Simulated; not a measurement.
# ZnSe2 at 9 levels of theory: results, times and hardware

ZnSe2 has 3 atoms, and is taken here with a charge of −1 and with spin multiplicity 4, which need not be its ground state. A run at the CCSD(T)/def2-SVPD level (116 basis functions) took 18 s, on 4 threads of an Arm Neoverse V2, building on an earlier run. Every run below took under five minutes.

Neighbour distances: Zn–Se 2.42 Å. Single points, computed with an electronic-structure code. Settings: unrestricted; no search from other starts; started from an earlier run. Each one ran with 4 threads of an Arm Neoverse V2.

| Method | Basis | Energy (hartree) | Correlation energy (hartree) | Wall time | Notes |
| --- | --- | --- | --- | --- | --- |
| PBE-D4 | def2-TZVPD (165 functions) | −6581.59003 | – | 3.2 s |  |
| r²SCAN-D4 | def2-TZVPD (165 functions) | −6582.53469 | – | 7.5 s |  |
| HF | def2-TZVPD (165 functions) | −6577.55593 | – | 6.0 s |  |
| LC-ωPBE | def2-TZVPD (165 functions) | −6581.65068 | – | 12 s |  |
| PBE0-D4 | def2-TZVPD (165 functions) | −6581.75031 | – | 7.0 s |  |
| ωB97M-V | def2-TZVPD (165 functions) | −6582.18770 | – | 88 s |  |
| MP2 | def2-TZVPD (165 functions) | −6578.46540 | −0.90947 | 7.0 s | 27 frozen orbitals |
| RPA@PBE | def2-TZVPD (165 functions) | −6578.77793 | −1.32097 | 5.5 s | 27 frozen orbitals |
| CCSD(T) | def2-SVPD (116 functions) | −6577.48918 | −0.76214 | 18 s | 27 frozen orbitals |

No ratio to PBE-D4/def2-TZVPD is drawn for the higher levels, because of different settings or a start from an earlier run. The highest filled level lies above zero in at least one run, where the extra charge is then held only by the finite basis.

The CCSD(T)/def2-SVPD run was launched with `dft run in.yaml --threads 4 --pin off --events-out ev --progress --plain --max-ram 3916MiB`.

Times are wall-clock times, each measured once on a host shared with other jobs, which makes it rough. The times of the program are those of a development build of December 2026. Results belong to these settings; their convergence is not shown here.
